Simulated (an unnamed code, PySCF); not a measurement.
# What r²SCAN and CCSD(T) cost for C4H6FNSi

C4H6FNSi (SMILES N#CC1(F)C[SiH2]C1) has 13 atoms, and is taken here as neutral and with spin multiplicity 1. A run at the CCSD(T)/def2-SVP level (132 basis functions) took 29 s in the unnamed code, on 4 threads of an Arm Neoverse N1.

Neighbour distances include: Si–C 1.92 Å, C–F 1.39 Å, C–N 1.17 Å, C–C 1.48 to 1.56 Å. Single points, computed with the unnamed code. Each one ran with 4 threads of an Arm Neoverse N1.

| Method | Basis | Energy (hartree) | Correlation energy (hartree) | Wall time | Notes |
| --- | --- | --- | --- | --- | --- |
| MP2 | def2-TZVPP (312 functions) | −599.08262 | −1.20779 | 11 s | 11 frozen orbitals |
| CCSD(T) | def2-SVP (132 functions) | −598.46801 | −1.05774 | 29 s | 11 frozen orbitals |

No cost ratio is given, since the runs differ in settings.

Another geometry was used too. Neighbour distances include: Si–C 1.92 Å, C–F 1.39 Å, C–N 1.14 Å, C–C 1.45 to 1.54 Å. NMR calculation with field gradients and fields on a grid, computed with PySCF 2.14.0 (with in-house routines). Settings: pcSseg-1 (156 functions); density fitting; PBE0. Result: mean C shielding 120.4 ppm, mean H shielding 28.60 ppm, HOMO–LUMO gap 8.58 eV.

Neighbour distances include: Si–C 1.92 Å, C–F 1.39 Å, C–N 1.14 Å, C–C 1.45 to 1.54 Å. Single point, run with the unnamed code. Settings: def2-SVP (132 functions); no search from other starts. r²SCAN-D4 took 3.3 s on 4 threads of an Arm Neoverse N1. Result: energy −599.55420 hartree.

The CCSD(T)/def2-SVP run was launched with `dft run input.yaml --threads 4 --pin off --max-ram 7830MiB --events-out events.jsonl --progress --plain --runs-dir runs`.

Times are wall-clock times, each measured once on a host shared with other jobs, which makes it rough. The times of the unnamed code are those of a development build of December 2026. Unless noted, its times include a search for a lower state from other starts. Results belong to these settings; their convergence is not shown here.
